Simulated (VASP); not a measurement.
# The cost of calculations on CdH4

The system is a crystal of composition CdH4. A run at the HSE06 level (10 atoms, 3×3×2 k mesh) finished in 2.6 min in VASP, with 1 MPI rank on an AMD EPYC (Zen 5). Every run below took under five minutes.

Cell: 10 atoms, space group P2_1/c, edges of 4.278, 4.213 and 6.218 Å, angles of 90°, 80.5° and 90°, 11.05 Å³ per atom. Single points with forces and stress, computed with VASP 6.6.1. Settings: no spin polarisation.

| Method | Basis | k mesh | Gap (eV) | Pressure (GPa) | Largest force (eV/Å) | Wall time | Hardware | Notes |
| --- | --- | --- | --- | --- | --- | --- | --- | --- |
| PBE | PAW (Cd, H), 500 eV | 6×6×4 | none | −10.7 | 0.301 | 1.7 min | 1 MPI rank, Intel Xeon |  |
| HSE06 | PAW (Cd, H), 400 eV | 3×3×2 | none | −12.5 | 0.430 | 2.6 min | 1 MPI rank, AMD EPYC (Zen 5) | PRECFOCK = Fast |

No cost ratio is given, since the runs differ in hardware and settings. The time of HSE06 includes a first step with PBE, which took 9.7 s.

Each step of the HSE06 run was launched with `mpirun -np 1 vasp_std > vasp.out`.

Times are wall-clock times, each measured once on a shared host, where other jobs can slow it. The 3×3×2 mesh is coarse, and a denser one would cost more. The results hold for the settings shown, and need not be converged.
